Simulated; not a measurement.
# C4H8SSi2: results and run times by method

C4H8SSi2 (SMILES [SiH3]c1csc([SiH3])c1) has 15 atoms, and is taken here as neutral and with spin multiplicity 1. A run at the CCSD(T)/def2-SVP level (150 basis functions) took 84 s, on 2 threads of an Intel Xeon at 2.5 GHz (Skylake/Cascade Lake).

Neighbour distances include: C–S 1.73 to 1.74 Å, Si–C 1.87 to 1.88 Å, C–C 1.38 to 1.44 Å, Si–H 1.49 Å. Single points, computed with an electronic-structure code. Each one ran with 2 threads of an Intel Xeon at 2.5 GHz (Skylake/Cascade Lake).

| Method | Basis | Energy (hartree) | Correlation energy (hartree) | Wall time | Notes |
| --- | --- | --- | --- | --- | --- |
| MP2 | def2-TZVPP (362 functions) | −1132.66204 | −1.06327 | 57 s | 19 frozen orbitals |
| CCSD(T) | def2-SVP (150 functions) | −1132.04947 | −0.96587 | 84 s | 19 frozen orbitals |

No cost ratio is given, since the runs differ in settings.

Another geometry was used too. Neighbour distances include: C–S 1.72 to 1.74 Å, Si–C 1.87 to 1.88 Å, C–C 1.36 to 1.42 Å, Si–H 1.46 to 1.47 Å. Single point, run with an electronic-structure code. Settings: def2-SVP (150 functions); no search from other starts. r²SCAN-D4 took 7.5 s on 2 threads of an Intel Xeon at 2.5 GHz (Skylake/Cascade Lake). Result: energy −1133.80677 hartree, HOMO–LUMO gap 4.60 eV.

The CCSD(T)/def2-SVP run was launched with `dft run input.yaml --threads 2 --pin off --max-ram 5220MiB --events-out events.jsonl --progress --plain --runs-dir runs`.

Times are wall-clock times, each measured once on a shared host, where other jobs can slow it. The times of the program are those of a development build of December 2026. Unless noted, its times include a search for a lower state from other starts. Results belong to these settings; their convergence is not shown here.
